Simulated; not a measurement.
# What HF and r²SCAN cost for GaAlSnH2F2

GaAlSnH2F2 has 7 atoms, and is taken here as neutral and with spin multiplicity 1. A run at the r²SCAN-D4/def2-SVP level (114 basis functions) finished in 1.3 s, on 2 threads of an Intel Xeon 6975P-C (Granite Rapids). Every run below took under ten seconds.

Neighbour distances: Al–Sn 2.60 Å, Ga–F 2.15 Å, Al–F 1.66 to 1.82 Å, Sn–H 1.89 Å. Single points, run with an electronic-structure code. Hardware for each run: 2 threads of an Intel Xeon 6975P-C (Granite Rapids).

| Method | Basis | Energy (hartree) | HOMO–LUMO gap (eV) | Wall time | Notes |
| --- | --- | --- | --- | --- | --- |
| r²SCAN-D4 | def2-SVP (114 functions) | −2582.09439 | 2.71 | 1.3 s | no search from other starts; core potential |
| HF | STO-3G (66 functions) | −8300.38208 | – | 2.8 s |  |

No cost ratio is given, since the runs differ in settings.

The r²SCAN-D4/def2-SVP run was launched with `dft run input.yaml --threads 2 --pin off --max-ram 4350MiB --events-out events.jsonl --progress --plain --runs-dir runs`.

Times are wall-clock times, each measured once on a shared host, where other jobs can slow it. The program was a development build of December 2026, and later builds may differ in speed. Unless noted, its times include a search for a lower state from other starts. The results hold for the settings shown, and need not be converged.
